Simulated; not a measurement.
# Timings for Si2NH3Se: r²SCAN, CCSD(T) and more

Si2NH3Se (SMILES [SiH2]=N[SiH]=[Se]) has 7 atoms, and is taken here as neutral and with spin multiplicity 1. A run at the CCSD(T)/def2-SVP level (97 basis functions) finished in 24 s, on 1 thread of an Intel Xeon at 2.5 GHz (Skylake/Cascade Lake).

Neighbour distances: Si–Se 2.10 Å, Si–N 1.59 to 1.68 Å, Si–H 1.48 to 1.49 Å. Single points, computed with an electronic-structure code. Each run used 1 thread of an Intel Xeon at 2.5 GHz (Skylake/Cascade Lake).

| Method | Basis | Energy (hartree) | Correlation energy (hartree) | Wall time | Notes |
| --- | --- | --- | --- | --- | --- |
| MP2 | def2-TZVPP (205 functions) | −3034.66528 | −0.68919 | 23 s | 20 frozen orbitals |
| CCSD(T) | def2-SVP (97 functions) | −3034.01859 | −0.62075 | 24 s | 20 frozen orbitals |

No cost ratio is given, since the runs differ in settings.

Another geometry was used too. Neighbour distances: Si–Se 2.11 Å, Si–N 1.62 to 1.70 Å, Si–H 1.45 to 1.46 Å. Single point, run with an electronic-structure code. Settings: def2-SVP (97 functions); no search from other starts. r²SCAN-D4 took 7.5 s on 1 thread of an Intel Xeon at 2.5 GHz (Skylake/Cascade Lake). Result: energy −3036.49807 hartree.

A busy host probably lengthened the run of r²SCAN-D4.

The CCSD(T)/def2-SVP run was launched with `dft run input.yaml --threads 1 --pin off --max-ram 2610MiB --events-out events.jsonl --progress --plain --runs-dir runs`.

Each time is the wall time of a single run on a host shared with other jobs, which makes it rough. The program was a development build of December 2026, and later builds may differ in speed. Unless noted, its times include a search for a lower state from other starts. The results hold for the settings shown, and need not be converged.
